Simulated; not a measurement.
# How long does r²SCAN take for Sc3Ir5B2?

The system is a crystal of composition Sc3Ir5B2. A run at the r²SCAN level (20 atoms, 4×4×11 k mesh) finished in 2.7 min, on 2 threads of an Arm Neoverse V2.

Cell: 20 atoms, space group P4/mbm, edges of 9.583, 9.583 and 3.058 Å, angles of 90°, 14.04 Å³ per atom. Single points with forces and stress, run with an electronic-structure code. Settings: no spin polarisation.
- PBE (plane waves to 420 eV with PAW; 2×2×6 mesh): 36 s on 1 thread of an Arm Neoverse V2; no gap, pressure 2.2 GPa, largest force 0.077 eV/Å
- r²SCAN (plane waves to 500 eV with PAW; 4×4×11 mesh; also populations and field gradients): 2.7 min on 2 threads of an Arm Neoverse V2; no gap, pressure −1.3 GPa, largest force 0.073 eV/Å

No cost ratio is given, since the runs differ in hardware and settings.

The r²SCAN run was launched with `dft run input.yaml --threads 2 --pin off --max-ram 5120MiB --backend cpu --events-out ev --progress --plain --runs-dir out`.

Times are wall-clock times, each measured once on a host shared with other jobs, which makes it rough. The program was a development build of December 2026, and later builds may differ in speed. Results belong to these settings; their convergence is not shown here.
